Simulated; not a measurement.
# Timings for C4H5NOS2: HF and r²SCAN

C4H5NOS2 (SMILES CS(=O)c1ccns1) has 13 atoms, and is taken here as neutral and with spin multiplicity 1. A run at the r²SCAN-D4/def2-SVP level (145 basis functions) finished in 2.3 s, on 4 threads of an Arm Neoverse V1. Every run below took under ten seconds.

Neighbour distances include: S–O 1.46 Å, N–S 1.63 Å, C–S 1.73 to 1.85 Å, C–N 1.31 Å. Single points, computed with an electronic-structure code. Hardware for each run: 4 threads of an Arm Neoverse V1.
- r²SCAN-D4 (def2-SVP, 145 functions; no search from other starts): 2.3 s; energy −1081.04481 hartree
- HF (STO-3G, 53 functions): 0.26 s; energy −1066.25127 hartree

No ratio is drawn from the two times, since the runs differ in settings.

The r²SCAN-D4/def2-SVP run was launched with `dft run input.yaml --threads 4 --pin off --max-ram 7830MiB --events-out events.jsonl --progress --plain --runs-dir runs`.

Each time is the wall time of a single run on a host shared with other jobs, which makes it rough. The program was a development build of December 2026, and later builds may differ in speed. Unless noted, its times include a search for a lower state from other starts. The results hold for the settings shown, and need not be converged.
